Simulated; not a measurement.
# Timings for C6H7F: r²SCAN, CCSD(T) and more

C6H7F (SMILES C#CC1(F)CCC1) has 14 atoms, and is taken here as neutral and with spin multiplicity 1. A run at the CCSD(T)/def2-SVP level (133 basis functions) needed 98 s, on 2 threads of an AMD EPYC (Zen 3).

Neighbour distances: C–F 1.38 Å, C–C 1.21 to 1.55 Å, C–H 1.07 to 1.10 Å. Single points, computed with an electronic-structure code. Hardware for each run: 2 threads of an AMD EPYC (Zen 3).
- MP2 (def2-TZVPP, 315 functions; 7 frozen orbitals): 36 s; energy −331.96695 hartree, correlation energy −1.21709 hartree
- CCSD(T) (def2-SVP, 133 functions; 7 frozen orbitals): 98 s; energy −331.44209 hartree, correlation energy −1.07201 hartree

No cost ratio is given, since the runs differ in settings.

Another geometry was used too. Neighbour distances: C–F 1.39 Å, C–C 1.20 to 1.54 Å, C–H 1.05 to 1.09 Å. Single point, computed with an electronic-structure code. Settings: def2-SVP (133 functions); no search from other starts. r²SCAN-D4 took 5.4 s on 2 threads of an AMD EPYC (Zen 3). Result: energy −332.15277 hartree, HOMO–LUMO gap 6.54 eV.

The CCSD(T)/def2-SVP run was launched with `dft run input.yaml --threads 2 --pin off --max-ram 5220MiB --events-out events.jsonl --progress --plain --runs-dir runs`.

Times are wall-clock times, each measured once on a host shared with other jobs, which makes it rough. The times of the program are those of a development build of December 2026. Unless noted, its times include a search for a lower state from other starts. Results belong to these settings; their convergence is not shown here.
